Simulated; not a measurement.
The cost of calculations on BGeHCl

BGeHCl has 4 atoms, and is taken here as neutral and with spin multiplicity 6, which need not be its ground state. A run at the CCSDT(Q)/cc-pVDZ level (64 basis functions) finished in 6.6 min, on 1 thread of an Intel Xeon at 2.5 GHz.

Neighbour distances: Ge–Cl 2.15 Å, B–Ge 1.91 Å, Ge–H 1.53 Å. Single points, computed with an electronic-structure code. Hardware for each run: 1 thread of an Intel Xeon at 2.5 GHz.

Method            Basis                   Energy (hartree)  Correlation energy (hartree)  Wall time  Notes
PBE               cc-pVDZ (64 functions)  −2561.71805       –                             23 s       unrestricted
revPBE            cc-pVDZ (64 functions)  −2562.01637       –                             22 s       unrestricted
r²SCAN            cc-pVDZ (64 functions)  −2562.21424       –                             45 s       unrestricted
HF                cc-pVDZ (64 functions)  −2559.77936       –                             28 s       unrestricted
B3LYP             cc-pVDZ (64 functions)  −2562.30747       –                             16 s       unrestricted
PBE0              cc-pVDZ (64 functions)  −2561.80867       –                             11 s       unrestricted
ωB97M-V           cc-pVDZ (64 functions)  −2562.08177       –                             35 s       unrestricted
B2PLYP            cc-pVDZ (64 functions)  −2561.64441       –                             17 s       20 frozen orbitals; unrestricted
MP2               cc-pVDZ (64 functions)  −2560.00655       −0.23518                      49 s       20 frozen orbitals; restricted open-shell; also forces
RPA@PBE           cc-pVDZ (64 functions)  −2560.19989       −0.46421                      33 s       20 frozen orbitals; unrestricted
SC-NEVPT2(13,11)  cc-pVDZ (64 functions)  −2560.00928       –                             63 s       frozen core; restricted open-shell
BCCD              cc-pVDZ (64 functions)  −2560.05049       −0.27114                      51 s       20 frozen orbitals; unrestricted; also forces
CCSDT             STO-3G (33 functions)   −2530.95336       −0.05116                      14 s       20 frozen orbitals; restricted open-shell
CCSDT(Q)          cc-pVDZ (64 functions)  −2560.06389       −0.28452                      6.6 min    20 frozen orbitals; unrestricted

No ratio to PBE/cc-pVDZ is drawn for the higher levels, because of different settings or searches for a lower state. The T1 diagnostic reaches 0.091, so coupled cluster is less dependable here than usual.

The CCSDT(Q)/cc-pVDZ run was launched with:
    dft run in.yaml --threads 1 --pin off --events-out ev --progress --plain --max-ram 2393MiB

Each time is the wall time of a single run on a shared host, where other jobs can slow it. The times of the program are those of a development build of December 2026. Unless noted, its times include a search for a lower state from other starts. The results hold for the settings shown, and need not be converged.
